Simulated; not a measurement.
# How long does CCSD(T) take for Si2N2H7F?

Si2N2H7F (SMILES NN([SiH3])[SiH2]F) has 12 atoms, and is taken here as neutral and with spin multiplicity 1. A run at the CCSD(T)/def2-SVP level (113 basis functions) needed 6.0 s, on 2 threads of an Intel Xeon 6975P-C (Granite Rapids). Every run below took under ten seconds.

Neighbour distances include: Si–F 1.63 Å, Si–N 1.73 to 1.76 Å, N–N 1.44 Å, Si–H 1.48 to 1.49 Å. Single points, computed with an electronic-structure code. Each one ran with 2 threads of an Intel Xeon 6975P-C (Granite Rapids).
- MP2 (def2-TZVPP, 275 functions; 13 frozen orbitals): 4.8 s; energy −791.38929 hartree, correlation energy −0.92359 hartree
- CCSD(T) (def2-SVP, 113 functions; 13 frozen orbitals): 6.0 s; energy −790.78578 hartree, correlation energy −0.79602 hartree

No ratio is drawn from the two times, since the runs differ in settings.

Another geometry was used too. Neighbour distances include: Si–F 1.61 Å, Si–N 1.73 to 1.75 Å, N–N 1.45 Å, Si–H 1.45 to 1.47 Å. Single point, computed with an electronic-structure code. Settings: def2-SVP (113 functions); no search from other starts. r²SCAN-D4 took 1.1 s on 2 threads of an Intel Xeon 6975P-C (Granite Rapids). Result: energy −792.07192 hartree, HOMO–LUMO gap 4.72 eV.

The CCSD(T)/def2-SVP run was launched with `dft run input.yaml --threads 2 --pin off --max-ram 5220MiB --events-out events.jsonl --progress --plain --runs-dir runs`.

Each time is the wall time of a single run on a host shared with other jobs, which makes it rough. The times of the program are those of a development build of December 2026. Unless noted, its times include a search for a lower state from other starts. The results hold for the settings shown, and need not be converged.
